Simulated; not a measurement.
# The cost of calculations on C3H11AlN

C3H11AlN (SMILES CCC[NH2+][AlH2]) has 16 atoms, and is taken here with a charge of +1 and with spin multiplicity 1. A run at the r²SCAN-D4/def2-SVP level (129 basis functions) finished in 2.8 s, on 2 threads of an Arm Neoverse V1.

Neighbour distances include: Al–N 1.99 Å, C–N 1.49 Å, C–C 1.52 to 1.53 Å, Al–H 1.52 Å. Single points, run with an electronic-structure code. Each run used 2 threads of an Arm Neoverse V1.

| Method | Basis | Energy (hartree) | Wall time | Notes |
| --- | --- | --- | --- | --- |
| r²SCAN-D4 | def2-SVP (129 functions) | −417.54996 | 2.8 s | no search from other starts |
| HF | STO-3G (40 functions) | −411.29598 | 0.22 s |  |

No ratio is drawn from the two times, since the runs differ in settings.

The r²SCAN-D4/def2-SVP run was launched with `dft run input.yaml --threads 2 --pin off --max-ram 4350MiB --events-out events.jsonl --progress --plain --runs-dir runs`.

Each time is the wall time of a single run on a shared host, where other jobs can slow it. The program was a development build of December 2026, and later builds may differ in speed. Unless noted, its times include a search for a lower state from other starts. Results belong to these settings; their convergence is not shown here.
